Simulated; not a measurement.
CH6Si2: results and run times by method

CH6Si2 has 9 atoms, and is taken here as neutral and with spin multiplicity 1. A run at the CCSD(T)/def2-TZVPP level (199 basis functions) finished in 37 s, on 2 threads of an Arm Neoverse V1. Every run below took under a minute.

Neighbour distances: Si–Si 2.23 Å, Si–C 1.87 Å, Si–H 1.49 to 1.77 Å, C–H 1.09 Å. Single points, computed with an electronic-structure code. Settings: def2-TZVPP (199 functions). Each one ran with 2 threads of an Arm Neoverse V1.

Method     Energy (hartree)  Correlation energy (hartree)  HOMO–LUMO gap (eV)  Wall time  Notes
PBE-D4     −620.31570        –                             –                   2.2 s
r²SCAN-D4  −620.58822        –                             –                   4.3 s
B3LYP-D4   −620.72734        –                             –                   2.7 s
PBE0-D4    −620.37801        –                             4.95                3.0 s
ωB97M-V    −620.59105        –                             –                   9.5 s
CCSD(T)    −619.67924        −0.49414                      –                   37 s       11 frozen orbitals

At the same numerical settings on the same kind of machine, r²SCAN-D4 took about 1.9 times as long as PBE-D4, ωB97M-V about 4.3 times and CCSD(T) about 17 times.

The CCSD(T) run was launched with:
    dft run in.yaml --threads 2 --pin off --events-out ev --progress --plain --max-ram 4352MiB

Times are wall-clock times, each measured once on a host shared with other jobs, which makes it rough. The times of the program are those of a development build of December 2026. Unless noted, its times include a search for a lower state from other starts. The results hold for the settings shown, and need not be converged.
